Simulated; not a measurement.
C5H3FN2Se: results and run times by method

C5H3FN2Se (SMILES C#Cc1n[se]nc1CF) has 12 atoms, and is taken here as neutral and with spin multiplicity 1. A run at the r²SCAN-D4/def2-SVP level (159 basis functions) needed 2.8 s, on 4 threads of an Arm Neoverse V1. Every run below took under ten seconds.

Neighbour distances include: N–Se 1.76 to 1.77 Å, C–F 1.37 Å, C–N 1.31 to 1.32 Å, C–C 1.20 to 1.49 Å. Single points, run with an electronic-structure code. Hardware for each run: 4 threads of an Arm Neoverse V1.

Method     Basis                     Energy (hartree)  Wall time  Notes
r²SCAN-D4  def2-SVP (159 functions)  −2802.31605       2.8 s      no search from other starts
HF         STO-3G (61 functions)     −2767.71079       0.36 s

No ratio is drawn from the two times, since the runs differ in settings.

The r²SCAN-D4/def2-SVP run was launched with:
    dft run input.yaml --threads 4 --pin off --max-ram 7830MiB --events-out events.jsonl --progress --plain --runs-dir runs

Each time is the wall time of a single run on a host shared with other jobs, which makes it rough. The times of the program are those of a development build of December 2026. Unless noted, its times include a search for a lower state from other starts. Results belong to these settings; their convergence is not shown here.
